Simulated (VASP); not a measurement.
# Ca3Mg: results and run times by method

The system is a crystal of composition Ca3Mg. A run at the r²SCAN level (4 atoms, 4×4×4 k mesh) needed 3.2 min in VASP, with 1 MPI rank on an Intel Xeon. Every run below took under five minutes.

Cell: 4 atoms, space group Pm-3m, edges of 5.289 Å, angles of 90°, 36.98 Å³ per atom. Single points, run with VASP 6.6.1. Settings: no spin polarisation.
- LDA (plane waves to 600 eV with PAW (Ca_sv, Mg); 5×5×5 mesh): 35 s with 1 MPI rank on an Intel Xeon; no gap, pressure −2.2 GPa
- PBE (plane waves to 520 eV with PAW (Ca_sv, Mg); 4×4×4 mesh): 30 s with 1 MPI rank on an Intel Xeon Platinum 8559C (Emerald Rapids); no gap, pressure −0.4 GPa
- r²SCAN (plane waves to 660 eV with PAW (Ca_sv, Mg); 4×4×4 mesh; also fields on a grid): 3.2 min with 1 MPI rank on an Intel Xeon; no gap, pressure −0.1 GPa

No ratio to PBE is drawn for r²SCAN, since the runs differ in hardware and settings. The time of r²SCAN includes a first step with PBE, which took 68 s.

Each step of the r²SCAN run was launched with `mpirun -np 1 vasp_std > vasp.out`.

Times are wall-clock times, each measured once on a host shared with other jobs, which makes it rough. The results hold for the settings shown, and need not be converged.
